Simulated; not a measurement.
C6H6BN: results and run times by method

C6H6BN (SMILES CC1=CBC=C1C#N) has 14 atoms, and is taken here as neutral and with spin multiplicity 1. A run at the r²SCAN-D4/def2-SVP level (142 basis functions) finished in 9.1 s, on 2 threads of an Intel Xeon at 2.5 GHz (Skylake/Cascade Lake). Every run below took under ten seconds.

Neighbour distances include: C–N 1.15 Å, C–C 1.34 to 1.51 Å, B–C 1.55 to 1.58 Å, C–H 1.08 to 1.09 Å. Single points, computed with an electronic-structure code. Each one ran with 2 threads of an Intel Xeon at 2.5 GHz (Skylake/Cascade Lake).

Method     Basis                     Energy (hartree)  HOMO–LUMO gap (eV)  Wall time  Notes
r²SCAN-D4  def2-SVP (142 functions)  −311.35909        1.88                9.1 s      no search from other starts
HF         STO-3G (46 functions)     −305.95825        –                   2.2 s

No ratio is drawn from the two times, since the runs differ in settings.

The r²SCAN-D4/def2-SVP run was launched with:
    dft run input.yaml --threads 2 --pin off --max-ram 5220MiB --events-out events.jsonl --progress --plain --runs-dir runs

Times are wall-clock times, each measured once on a host shared with other jobs, which makes it rough. The program was a development build of December 2026, and later builds may differ in speed. Unless noted, its times include a search for a lower state from other starts. Results belong to these settings; their convergence is not shown here.
